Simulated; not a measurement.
The cost of calculations on CsPbBr3

The system is a periodic cell of composition CsPbBr3. A run at the PBE0 level (40 atoms, 2×2×2 k mesh) took 7.7 min, on 16 threads of an Intel Xeon 6975P-C (Granite Rapids). Every run below took under ten minutes.

Cell: 40 atoms, space group Pnma, edges of 11.717 Å, angles of 90°, 40.22 Å³ per atom. Single points with fields on a grid, run with an electronic-structure code. Settings: a 2×2×2 k mesh. Each one ran with 16 threads of an Intel Xeon 6975P-C (Granite Rapids).

Method      Basis                           Gap (eV)  Wall time  Notes
PBEsol+SOC  fully relativistic PAW, 420 eV  0.85      2.7 min    noncollinear spin
PBE0        PAW, 420 eV                     3.34      7.7 min    no spin polarisation

No ratio is drawn from the two times, since the runs differ in settings.

The PBE0 run was launched with:
    dft run input.yaml --threads 16 --pin off --max-ram 49152MiB --backend cpu --events-out ev --progress --plain --runs-dir out

Each time is the wall time of a single run on a shared host, where other jobs can slow it. The times of the program are those of a development build of December 2026. With spin, its times can include a search for a lower state. Gaps are read on the k mesh, which can miss the band edges. The results hold for the settings shown, and need not be converged.
